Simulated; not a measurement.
B6H10S: results and run times by method

B6H10S has 17 atoms, and is taken here as neutral and with spin multiplicity 1. A run at the CCSD(T)/def2-SVP level (152 basis functions) finished in 31 s, on 4 threads of an Arm Neoverse V1, building on an earlier run.

Neighbour distances: B–S 1.86 Å, B–B 1.65 to 1.81 Å, S–H 1.35 Å, B–H 1.20 to 1.38 Å. Single points, computed with an electronic-structure code. Settings: no search from other starts; started from an earlier run. Each run used 4 threads of an Arm Neoverse V1.

Method     Basis                      Energy (hartree)  Correlation energy (hartree)  HOMO–LUMO gap (eV)  Dipole (D)  Wall time  Notes
LDA        def2-TZVP (283 functions)  −550.26648        –                             3.15                –           2.8 s
PBE-D4     def2-TZVP (283 functions)  −552.96571        –                             3.28                3.22        5.5 s      also forces
r²SCAN-D4  def2-TZVP (283 functions)  −553.25920        –                             3.75                –           9.0 s
HSE06-D4   def2-TZVP (283 functions)  −553.02451        –                             4.57                –           7.0 s
PBE0-D4    def2-TZVP (283 functions)  −553.04601        –                             5.35                –           6.5 s
B2PLYP     def2-TZVP (283 functions)  −553.05905        –                             –                   –           12 s       11 frozen orbitals
MP2        def2-TZVP (283 functions)  −552.33674        −0.88204                      –                   –           6.5 s      11 frozen orbitals
CCSD(T)    def2-SVP (152 functions)   −552.02133        −0.85750                      –                   –           31 s       11 frozen orbitals

No ratio to PBE-D4/def2-TZVP is drawn for the higher levels, since the runs differ in settings.

The CCSD(T)/def2-SVP run was launched with:
    dft run in.yaml --threads 4 --pin off --events-out ev --progress --plain --max-ram 4787MiB

Times are wall-clock times, each measured once on a shared host, where other jobs can slow it. The program was a development build of December 2026, and later builds may differ in speed. The results hold for the settings shown, and need not be converged.
